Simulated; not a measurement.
InSi2HF2: results and run times by method

InSi2HF2 (SMILES F[SiH](F)[Si][In]) has 6 atoms, and is taken here as neutral and with spin multiplicity 3, which need not be its ground state. A run at the CCSD(T)/def2-SVP level (95 basis functions) took 30 s, on 1 thread of an Intel Xeon 6975P-C (Granite Rapids). Every run below took under a minute.

Neighbour distances: In–Si 2.76 Å, Si–Si 2.38 Å, Si–F 1.63 to 1.67 Å, Si–H 1.49 Å. Single points, computed with an electronic-structure code. Settings: unrestricted; core potential. Hardware for each run: 1 thread of an Intel Xeon 6975P-C (Granite Rapids).

Method   Basis                       Energy (hartree)  Correlation energy (hartree)  Dipole (D)  Wall time  Notes
PBE0     def2-TZVPD (231 functions)  −969.18481        –                             3.52        23 s       also forces
MP2      def2-TZVPP (210 functions)  −967.72102        −0.96237                      –           16 s       16 frozen orbitals
CCSD(T)  def2-SVP (95 functions)     −966.92971        −0.64341                      –           30 s       16 frozen orbitals

No ratio to PBE0/def2-TZVPD is drawn for MP2/def2-TZVPP or CCSD(T)/def2-SVP, since the runs differ in settings.

The CCSD(T)/def2-SVP run was launched with:
    dft run input.yaml --threads 1 --pin off --max-ram 2610MiB --events-out events.jsonl --progress --plain --runs-dir runs

Each time is the wall time of a single run on a shared host, where other jobs can slow it. The program was a development build of December 2026, and later builds may differ in speed. Unless noted, its times include a search for a lower state from other starts. Results belong to these settings; their convergence is not shown here.
